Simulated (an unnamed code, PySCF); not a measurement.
# The cost of calculations on C3H3FO2

C3H3FO2 (SMILES C=C(F)C(=O)O) has 9 atoms, and is taken here as neutral and with spin multiplicity 1. A run at the CCSD(T)/def2-SVP level (99 basis functions) finished in 11 s in the unnamed code, on 2 threads of an Arm Neoverse V1.

Neighbour distances include: C–F 1.34 Å, C–O 1.20 to 1.34 Å, C–C 1.32 to 1.49 Å, O–H 0.97 Å. NMR calculations with field gradients, computed with PySCF 2.14.0 (with in-house routines). Settings: pcSseg-1 (117 functions); density fitting. Hardware for each run: 1 thread of an Arm Neoverse V1.

| Method | Mean C shielding (ppm) | Mean H shielding (ppm) | HOMO–LUMO gap (eV) | Notes |
| --- | --- | --- | --- | --- |
| PBE | 38.3 | 25.83 | 4.29 | also a triplet excitation |
| PBE0 | 40.1 | 25.70 | 6.65 | also fields on a grid |

Another geometry was used too. Neighbour distances include: C–F 1.34 Å, C–O 1.21 to 1.34 Å, C–C 1.33 to 1.50 Å, O–H 0.97 Å. Single points, run with the unnamed code. Each one ran with 2 threads of an Arm Neoverse V1.

| Method | Basis | Energy (hartree) | Correlation energy (hartree) | Wall time | Notes |
| --- | --- | --- | --- | --- | --- |
| MP2 | def2-TZVPP (228 functions) | −365.83552 | −1.17846 | 5.7 s | 6 frozen orbitals |
| CCSD(T) | def2-SVP (99 functions) | −365.20601 | −0.98907 | 11 s | 6 frozen orbitals |

No cost ratio is given, since the runs differ in settings.

Another geometry was used too. Neighbour distances include: C–F 1.34 Å, C–O 1.20 to 1.33 Å, C–C 1.32 to 1.49 Å, O–H 0.97 Å. Single point, computed with the unnamed code. Settings: def2-SVP (99 functions); no search from other starts. r²SCAN-D4 took 1.7 s on 2 threads of an Arm Neoverse V1. Result: energy −365.94225 hartree.

The CCSD(T)/def2-SVP run was launched with `dft run input.yaml --threads 2 --pin off --max-ram 4350MiB --events-out events.jsonl --progress --plain --runs-dir runs`.

Each time is the wall time of a single run on a host shared with other jobs, which makes it rough. The unnamed code was a development build of December 2026, and later builds may differ in speed. Unless noted, its times include a search for a lower state from other starts. Results belong to these settings; their convergence is not shown here.
